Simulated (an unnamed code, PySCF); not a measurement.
# What r²SCAN and CCSD(T) cost for C5H10Se

C5H10Se (SMILES CCC(=[Se])CC) has 16 atoms, and is taken here as neutral and with spin multiplicity 1. A run at the CCSD(T)/def2-SVP level (152 basis functions) finished in 45 s in the unnamed code, on 4 threads of an Arm Neoverse V2.

Neighbour distances: C–Se 1.78 Å, C–C 1.50 to 1.54 Å, C–H 1.10 to 1.11 Å. Single points, run with the unnamed code. Each run used 4 threads of an Arm Neoverse V2.
- MP2 (def2-TZVPP, 343 functions; 14 frozen orbitals): 12 s; energy −2596.19089 hartree, correlation energy −1.13706 hartree
- CCSD(T) (def2-SVP, 152 functions; 14 frozen orbitals): 45 s; energy −2595.58969 hartree, correlation energy −1.04442 hartree

No ratio is drawn from the two times, since the runs differ in settings.

Another geometry was used too. Neighbour distances: C–Se 1.77 Å, C–C 1.49 to 1.53 Å, C–H 1.09 to 1.10 Å. TDDFT calculation with polarisability, computed with PySCF 2.14.0 (with in-house routines). Settings: def2-SVPD (221 functions); density fitting; PBE0 (6 singlets and 2 triplets). Result: lowest singlet excitation 2.22 eV, HOMO–LUMO gap 3.85 eV.

Another geometry was used too. Neighbour distances: C–Se 1.77 Å, C–C 1.49 to 1.53 Å, C–H 1.09 Å. Single point, computed with the unnamed code. Settings: def2-SVP (152 functions); no search from other starts. r²SCAN-D4 took 2.2 s on 4 threads of an Arm Neoverse V2. Result: energy −2597.52188 hartree.

The CCSD(T)/def2-SVP run was launched with `dft run input.yaml --threads 4 --pin off --max-ram 7830MiB --events-out events.jsonl --progress --plain --runs-dir runs`.

Times are wall-clock times, each measured once on a host shared with other jobs, which makes it rough. The times of the unnamed code are those of a development build of December 2026. Unless noted, its times include a search for a lower state from other starts. The results hold for the settings shown, and need not be converged.
